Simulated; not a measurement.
# MoBr4 at 3 levels of theory: results, times and hardware

MoBr4 has 5 atoms, and is taken here with a charge of +1 and with spin multiplicity 2. A run at the PBE0-D4/def2-TZVP level (232 basis functions) needed 39 s, on 4 threads of an Arm Neoverse V1. Every run below took under a minute.

Neighbour distances: Mo–Br 2.39 Å. Single points, computed with an electronic-structure code. Settings: def2-TZVP (232 functions); unrestricted; no search from other starts; core potential. Each run used 4 threads of an Arm Neoverse V1.
- PBE-D4 (started from an earlier run): 20 s; energy −10363.24334 hartree
- r²SCAN-D4 (started from an earlier run): 47 s; energy −10364.71949 hartree
- PBE0-D4: 39 s; energy −10363.52289 hartree

No ratio to PBE-D4 is drawn for r²SCAN-D4 or PBE0-D4, because of different settings or a start from an earlier run.

The PBE0-D4 run was launched with `dft run in.yaml --threads 4 --pin off --events-out ev --progress --plain --max-ram 4787MiB`.

Each time is the wall time of a single run on a host shared with other jobs, which makes it rough. The times of the program are those of a development build of December 2026. Results belong to these settings; their convergence is not shown here.
